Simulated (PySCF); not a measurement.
The cost of calculations on C4H14GeOSi2

C4H14GeOSi2 (SMILES [SiH3]O[SiH]1C[CH2][GeH2][CH2]C1) has 22 atoms, and is taken here as neutral and with spin multiplicity 1. An NMR calculation at the B3LYP/pcSseg-1 level (244 basis functions) took 58 s in PySCF, on 1 thread of an Arm Neoverse V1. Every run below took under a minute.

Neighbour distances include: Ge–C 1.98 to 1.99 Å, Si–O 1.62 Å, Si–C 1.90 to 1.91 Å, C–C 1.53 Å. NMR calculations, computed with PySCF 2.14.0 (with in-house routines). Settings: density fitting. Each run used 1 thread of an Arm Neoverse V1.

Method  Basis                     Mean C shielding (ppm)  Mean H shielding (ppm)  HOMO–LUMO gap (eV)  Wall time  Notes
KT2     6-31G* (166 functions)    184.2                   29.43                   5.70                38 s
B3LYP   pcSseg-1 (244 functions)  173.2                   29.16                   7.46                58 s       continuum solvent, acetone

No ratio is drawn from the two times, since the runs differ in settings.

Each time is the wall time of a single run on a shared host, where other jobs can slow it. The results hold for the settings shown, and need not be converged.
